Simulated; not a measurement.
# RuH at 12 levels of theory: results, times and hardware

RuH has 2 atoms, and is taken here as neutral and with spin multiplicity 2. A run at the B2PLYP/def2-QZVPP level (118 basis functions) finished in 28 s, on one NVIDIA H100 GPU and 2 threads of an AMD EPYC 7R13 (Zen 3). Every run below took under a minute.

Neighbour distances: Ru–H 1.59 Å. Single points, run with an electronic-structure code. Settings: core potential.

| Method | Basis | Energy (hartree) | Correlation energy (hartree) | Wall time | Hardware | Notes |
| --- | --- | --- | --- | --- | --- | --- |
| LDA | def2-SVP (36 functions) | −95.15244 | – | 3.9 s | 1 thread, Arm Neoverse V2 | unrestricted |
| PBE | def2-SVP (36 functions) | −95.37609 | – | 9.0 s | 1 thread, Arm Neoverse V2 | unrestricted |
| r²SCAN | def2-SVP (36 functions) | −95.39185 | – | 18 s | 1 thread, Arm Neoverse V2 | unrestricted |
| HF | def2-SVP (36 functions) | −94.60209 | – | 1.5 s | 1 thread, Arm Neoverse V2 | unrestricted |
| B3LYP | def2-SVP (36 functions) | −95.39595 | – | 5.5 s | 1 thread, Arm Neoverse V2 | unrestricted |
| PBE0 | def2-SVP (36 functions) | −95.34310 | – | 4.3 s | 1 thread, Arm Neoverse V2 | unrestricted |
| ωB97M-V | def2-SVP (36 functions) | −95.25845 | – | 46 s | 1 thread, Arm Neoverse V2 | unrestricted |
| B2PLYP | def2-SVP (36 functions) | −95.14277 | – | 6.5 s | 1 thread, Arm Neoverse V2 | 4 frozen orbitals; unrestricted |
| B2PLYP | def2-QZVPP (118 functions) | −95.20389 | – | 28 s | 1 × NVIDIA H100 + 2 threads, AMD EPYC 7R13 (Zen 3) | 4 frozen orbitals; unrestricted |
| MP2 | def2-SVP (36 functions) | −94.90881 | −0.30671 | 1.6 s | 1 thread, Arm Neoverse V2 | no frozen orbitals; unrestricted; also forces |
| RPA@PBE | def2-SVP (36 functions) | −94.87248 | −0.29633 | 8.5 s | 1 thread, Arm Neoverse V2 | 4 frozen orbitals; unrestricted |
| CCSD(T) | def2-SVP (36 functions) | −94.76768 | −0.19318 | 10 s | 1 thread, Arm Neoverse V2 | 4 frozen orbitals; restricted open-shell |
| CCSDT(Q) | def2-SVP (36 functions) | −94.77045 | −0.19595 | 22 s | 1 thread, Arm Neoverse V2 | 4 frozen orbitals; restricted open-shell |

No ratio to PBE/def2-SVP is drawn for the higher levels, because of different hardware or settings or searches for a lower state. ⟨S²⟩ of the unrestricted determinant reaches 1.74, against 0.75 for a pure spin state. CCSDT(Q)/def2-SVP lies 2.77 millihartree below CCSD(T)/def2-SVP.

The B2PLYP/def2-QZVPP run was launched with `dft run in.yaml --threads 2 --pin off --events-out ev --progress --plain --max-ram 16896MiB --backend cuda --devices 0, --max-vram 18GiB`.

Times are wall-clock times, each measured once on a host shared with other jobs, which makes it rough. Other jobs may have used the GPU too. The program was a development build of December 2026, and later builds may differ in speed. Unless noted, its times include a search for a lower state from other starts. The results hold for the settings shown, and need not be converged.
